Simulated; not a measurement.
# Timings for C2H6AsCu: PBE, CCSD(T) and more

C2H6AsCu has 10 atoms, and is taken here as neutral and with spin multiplicity 1. A run at the CCSD(T)/def2-TZVP level (191 basis functions) took 81 s, on 4 threads of an Arm Neoverse V2, building on an earlier run. Every run below took under five minutes.

Neighbour distances include: Cu–As 2.32 Å, Cu–C 1.90 Å, C–C 1.34 Å, As–H 1.51 Å. Single points, run with an electronic-structure code. Settings: no search from other starts. Each one ran with 4 threads of an Arm Neoverse V2.

| Method | Basis | Energy (hartree) | Correlation energy (hartree) | HOMO–LUMO gap (eV) | Dipole (D) | Wall time | Notes |
| --- | --- | --- | --- | --- | --- | --- | --- |
| BLYP-D4 | def2-TZVP (191 functions) | −3956.33383 | – | 3.46 | – | 2.0 s | started from an earlier run |
| PBE-D4 | def2-TZVP (191 functions) | −3955.53065 | – | 3.42 | – | 2.0 s | started from an earlier run |
| r²SCAN-D4 | def2-TZVP (191 functions) | −3956.14232 | – | 3.65 | 5.49 | 4.8 s | started from an earlier run; also forces |
| HF | 6-31G (84 functions) | −3951.58663 | – | 9.96 | – | 0.60 s |  |
| BHLYP-D4 | def2-TZVP (191 functions) | −3956.07812 | – | 7.18 | – | 3.4 s | started from an earlier run |
| PBE0-D4 | def2-TZVP (191 functions) | −3955.59517 | – | 5.28 | – | 3.4 s | started from an earlier run |
| ωB97M-V | def2-TZVP (191 functions) | −3955.93766 | – | 9.16 | – | 9.5 s | started from an earlier run |
| B2PLYP | def2-TZVP (191 functions) | −3955.45591 | – | – | – | 4.8 s | 20 frozen orbitals; started from an earlier run |
| RPA@PBE | def2-TZVP (191 functions) | −3953.78021 | −1.54765 | – | – | 4.2 s | 20 frozen orbitals; started from an earlier run |
| CCSD(T) | def2-TZVP (191 functions) | −3953.40186 | −1.07660 | – | – | 81 s | 20 frozen orbitals; started from an earlier run |

No ratio to PBE-D4/def2-TZVP is drawn for the higher levels, because of different settings or a start from an earlier run.

The CCSD(T)/def2-TZVP run was launched with `dft run in.yaml --threads 4 --pin off --events-out ev --progress --plain --max-ram 3916MiB`.

Each time is the wall time of a single run on a shared host, where other jobs can slow it. The times of the program are those of a development build of December 2026. The results hold for the settings shown, and need not be converged.
